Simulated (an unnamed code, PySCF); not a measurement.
# C5H6F3P at 4 levels of theory: results, times and hardware

C5H6F3P (SMILES CC=CP=CC(F)(F)F) has 15 atoms, and is taken here as neutral and with spin multiplicity 1. A run at the CCSD(T)/def2-SVP level (160 basis functions) needed 64 s in the unnamed code, on 4 threads of an Arm Neoverse V2.

Neighbour distances: C–P 1.67 to 1.80 Å, C–F 1.34 Å, C–C 1.35 to 1.49 Å, C–H 1.10 Å. Single points, run with the unnamed code. Each run used 4 threads of an Arm Neoverse V2.

| Method | Basis | Energy (hartree) | Correlation energy (hartree) | Wall time | Notes |
| --- | --- | --- | --- | --- | --- |
| MP2 | def2-TZVPP (374 functions) | −833.76471 | −1.69355 | 11 s | 13 frozen orbitals |
| CCSD(T) | def2-SVP (160 functions) | −832.79379 | −1.43158 | 64 s | 13 frozen orbitals |

No cost ratio is given, since the runs differ in settings.

Another geometry was used too. Neighbour distances: C–P 1.68 to 1.80 Å, C–F 1.34 to 1.35 Å, C–C 1.33 to 1.49 Å, C–H 1.08 to 1.09 Å. NMR calculation with field gradients, run with PySCF 2.14.0 (with in-house routines). Settings: pcSseg-1 (190 functions); density fitting; PBE0. Result: mean C shielding 57.5 ppm, mean H shielding 26.86 ppm, HOMO–LUMO gap 5.01 eV.

Another geometry was used too. Neighbour distances: C–P 1.68 to 1.81 Å, C–F 1.34 to 1.35 Å, C–C 1.33 to 1.49 Å, C–H 1.08 to 1.09 Å. Single point, run with the unnamed code. Settings: def2-SVP (160 functions); no search from other starts. r²SCAN-D4 took 1.9 s on 4 threads of an Arm Neoverse V2. Result: energy −834.23972 hartree.

The CCSD(T)/def2-SVP run was launched with `dft run input.yaml --threads 4 --pin off --max-ram 7830MiB --events-out events.jsonl --progress --plain --runs-dir runs`.

Each time is the wall time of a single run on a host shared with other jobs, which makes it rough. The times of the unnamed code are those of a development build of December 2026. Unless noted, its times include a search for a lower state from other starts. Results belong to these settings; their convergence is not shown here.
